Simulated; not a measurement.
# The cost of calculations on C2H4BrCu

C2H4BrCu has 8 atoms, and is taken here with a charge of −1 and with spin multiplicity 2. A run at the PBE0-D4/def2-TZVPD level (215 basis functions) needed 13 s, on 4 threads of an Arm Neoverse V1, building on an earlier run.

Neighbour distances: Cu–Br 2.22 Å, Cu–C 2.06 Å, C–C 1.37 Å, C–H 1.10 Å. Single points, run with an electronic-structure code. Settings: def2-TZVPD (215 functions); unrestricted; no search from other starts; started from an earlier run. Each one ran with 4 threads of an Arm Neoverse V1.

| Method | Energy (hartree) | Wall time |
| --- | --- | --- |
| PBE-D4 | −4292.67092 | 6.5 s |
| r²SCAN-D4 | −4293.33042 | 14 s |
| PBE0-D4 | −4292.76290 | 13 s |

No ratio to PBE-D4 is drawn for r²SCAN-D4 or PBE0-D4, because of a start from an earlier run. The highest filled level lies above zero in at least one run, where the extra charge is then held only by the finite basis.

The PBE0-D4 run was launched with `dft run in.yaml --threads 4 --pin off --events-out ev --progress --plain --max-ram 3916MiB`.

Times are wall-clock times, each measured once on a host shared with other jobs, which makes it rough. The times of the program are those of a development build of December 2026. The results hold for the settings shown, and need not be converged.
